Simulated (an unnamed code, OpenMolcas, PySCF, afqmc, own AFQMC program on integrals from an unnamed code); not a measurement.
# Timings for HO: PBE, CCSDT(Q) and more

HO has 2 atoms, and is taken here with a charge of −1 and with spin multiplicity 3, which need not be its ground state. A run at the CCSDT(Q)/aug-cc-pVTZ level (69 basis functions) finished in 80 s in the unnamed code, on 1 thread of an Intel Xeon at 2.8 GHz.

Neighbour distances: O–H 1.01 Å. Single points, computed with the unnamed code.

| Method | Basis | Energy (hartree) | Correlation energy (hartree) | Wall time | Hardware | Notes |
| --- | --- | --- | --- | --- | --- | --- |
| PBE | aug-cc-pVTZ (69 functions) | −75.66516 | – | 1.9 s | 1 thread, Intel Xeon at 2.8 GHz | unrestricted |
| r²SCAN | aug-cc-pVTZ (69 functions) | −75.70785 | – | 4.5 s | 1 thread, Intel Xeon at 2.8 GHz | unrestricted; also forces |
| HF | aug-cc-pVTZ (69 functions) | −75.39050 | – | 0.78 s | 1 thread, Intel Xeon at 2.8 GHz | unrestricted |
| B3LYP | aug-cc-pVTZ (69 functions) | −75.74984 | – | 1.5 s | 1 thread, Intel Xeon at 2.8 GHz | unrestricted |
| BHLYP | aug-cc-pVTZ (69 functions) | −75.71089 | – | 1.6 s | 1 thread, Intel Xeon at 2.8 GHz | unrestricted |
| CAM-B3LYP | aug-cc-pVTZ (69 functions) | −75.72139 | – | 1.7 s | 1 thread, Intel Xeon at 2.8 GHz | unrestricted |
| B2PLYP | aug-cc-pVTZ (69 functions) | −75.69540 | – | 8.5 s | 1 thread, Intel Xeon at 2.8 GHz | 1 frozen orbital; unrestricted |
| RPA@PBE | aug-cc-pVTZ (69 functions) | −75.73992 | −0.36033 | 7.5 s | 1 thread, Intel Xeon at 2.8 GHz | 1 frozen orbital; unrestricted |
| FIC-NEVPT4(SD)(6,6) | cc-pVDZ (19 functions) | −75.39117 | – | 1.1 s | 1 thread, Intel Xeon at 2.8 GHz | frozen core; restricted open-shell |
| CCSD(T) | def2-TZVPPD (57 functions) | −75.58223 | −0.22902 | 10 s | 1 × NVIDIA H100 + 1 thread, AMD EPYC 7R13 (Zen 3) | 1 frozen orbital; unrestricted |
| CCSD(T) | aug-cc-pVTZ (69 functions) | −75.62098 | −0.23048 | 16 s | 1 thread, Intel Xeon at 2.8 GHz | 1 frozen orbital; unrestricted; also forces |
| CCSDT(Q) | aug-cc-pVTZ (69 functions) | −75.62166 | −0.23115 | 80 s | 1 thread, Intel Xeon at 2.8 GHz | 1 frozen orbital; unrestricted |

No ratio to PBE/aug-cc-pVTZ is drawn for the higher levels, because of different hardware or settings or searches for a lower state. The highest filled level lies above zero in at least one run, where the extra charge is then held only by the finite basis. CCSDT(Q)/aug-cc-pVTZ lies 0.68 millihartree below CCSD(T)/aug-cc-pVTZ.

Another geometry was used too. Neighbour distances: O–H 0.98 Å. Single points, run with PySCF 2.14.0 (with in-house routines). Settings: unrestricted.

| Method | Basis | Energy (hartree) | Correlation energy (hartree) | Notes |
| --- | --- | --- | --- | --- |
| OPBE | ma-def2-TZVP (41 functions) | −75.65109 | – | density fitting |
| r²SCAN-D3(BJ) | ma-def2-TZVP (41 functions) | −75.65686 | – | density fitting |
| HF | aug-cc-pVTZ (69 functions) | −75.39223 | – | density fitting |
| B3LYP-D3(BJ) | ma-def2-TZVP (41 functions) | −75.69824 | – | density fitting |
| MP2 | aug-cc-pVTZ (69 functions) | −75.60094 | −0.20876 | 1 frozen orbital |
| CCSD(T) | aug-cc-pVTZ (69 functions) | −75.62121 | −0.22902 | 1 frozen orbital |

No ratio to OPBE/ma-def2-TZVP is drawn for the higher levels, because of different hardware or settings or a very short run. The highest filled level lies above zero in at least one run, where the extra charge is then held only by the finite basis. MP2/aug-cc-pVTZ gives 91 % of the correlation energy of CCSD(T)/aug-cc-pVTZ.

Neighbour distances: O–H 1.01 Å. Single point, computed with afqmc (an in-house AFQMC program). Settings: aug-cc-pVDZ (32 functions); unrestricted; 8 correlated electrons; integrals made beforehand. AFQMC/HF (phaseless, with the HF trial state; statistical error 1.91 millihartree) result: energy −75.55672 hartree.

Another geometry was used too. Neighbour distances: O–H 0.96 Å. Single points, computed with OpenMolcas 26.06. Settings: 3-21G (11 functions). Hardware for each run: 1 thread of an Arm Neoverse V1.

| Method | Energy (hartree) | Notes |
| --- | --- | --- |
| PBE | −74.96761 | unrestricted |
| r²SCAN | −75.02172 | unrestricted |
| HF | −74.71195 | unrestricted |
| PBE0 | −74.98135 | unrestricted |
| CCSD(T) | −74.79794 | 1 frozen orbital; restricted open-shell |

The highest filled level lies above zero in at least one run, where the extra charge is then held only by the finite basis.

The CCSDT(Q)/aug-cc-pVTZ run was launched with `dft run in.yaml --threads 1 --pin off --events-out ev --progress --plain --max-ram 2393MiB`.

Each time is the wall time of a single run on a shared host, where other jobs can slow it. Other jobs may have used the GPU too. The unnamed code was a development build of December 2026, and later builds may differ in speed. Unless noted, its times include a search for a lower state from other starts. Results belong to these settings; their convergence is not shown here.
